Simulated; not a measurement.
# How long does CCSD(T) take for InF4?

InF4 has 5 atoms, and is taken here as neutral and with spin multiplicity 2. A run at the CCSD(T)/def2-SVPD level (124 basis functions) needed 2.4 min, on 4 threads of an Arm Neoverse V2, building on an earlier run.

Neighbour distances: In–F 2.00 Å. Single points, run with an electronic-structure code. Settings: unrestricted; no search from other starts; core potential; started from an earlier run. Each one ran with 4 threads of an Arm Neoverse V2.
- PBE-D4 (def2-TZVPD, 216 functions): 21 s; energy −589.31710 hartree
- r²SCAN-D4 (def2-TZVPD, 216 functions): 34 s; energy −589.58497 hartree
- PBE0-D4 (def2-TZVPD, 216 functions): 17 s; energy −589.26764 hartree
- CCSD(T) (def2-SVPD, 124 functions; 8 frozen orbitals): 2.4 min; energy −587.49654 hartree, correlation energy −0.88436 hartree

No ratio to PBE-D4/def2-TZVPD is drawn for r²SCAN-D4/def2-TZVPD, PBE0-D4/def2-TZVPD or CCSD(T)/def2-SVPD, because of different settings or a start from an earlier run.

The CCSD(T)/def2-SVPD run was launched with `dft run in.yaml --threads 4 --pin off --events-out ev --progress --plain --max-ram 3916MiB`.

Each time is the wall time of a single run on a host shared with other jobs, which makes it rough. The program was a development build of December 2026, and later builds may differ in speed. The results hold for the settings shown, and need not be converged.
